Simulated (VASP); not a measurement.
# Timings for Pd3NiAl3Ge2: revPBE and r²SCAN

The system is a crystal of composition Pd3NiAl3Ge2. A run at the r²SCAN level (9 atoms, 6×6×9 k mesh) finished in 29 min in VASP, with 1 MPI rank on an AMD EPYC (Zen 5).

Cell: 9 atoms, space group P-62m, edges of 6.321, 6.321 and 3.781 Å, angles of 90°, 90° and 60°, 14.54 Å³ per atom. Single points with forces and stress, computed with VASP 6.6.1. Settings: no spin polarisation.

| Method | Basis | k mesh | Gap (eV) | Pressure (GPa) | Largest force (eV/Å) | Wall time | Hardware | Notes |
| --- | --- | --- | --- | --- | --- | --- | --- | --- |
| revPBE | PAW (Al, Ge_d, Ni, Pd), 520 eV | 4×4×5 | none | 12.7 | 1.593 | 3.3 min | 1 MPI rank, AMD EPYC 7R13 (Zen 3) | also fields on a grid |
| r²SCAN | PAW (Al, Ge_d, Ni, Pd), 660 eV | 6×6×9 | none | 6.6 | 1.571 | 29 min | 1 MPI rank, AMD EPYC (Zen 5) |  |

No ratio is drawn from the two times, since the runs differ in hardware and settings. The forces show that the atoms are well away from equilibrium. The time of r²SCAN includes a first step with PBE, which took 7.4 min.

Each step of the r²SCAN run was launched with `mpirun -np 1 vasp_std > vasp.out`.

Times are wall-clock times, each measured once on a shared host, where other jobs can slow it. The results hold for the settings shown, and need not be converged.
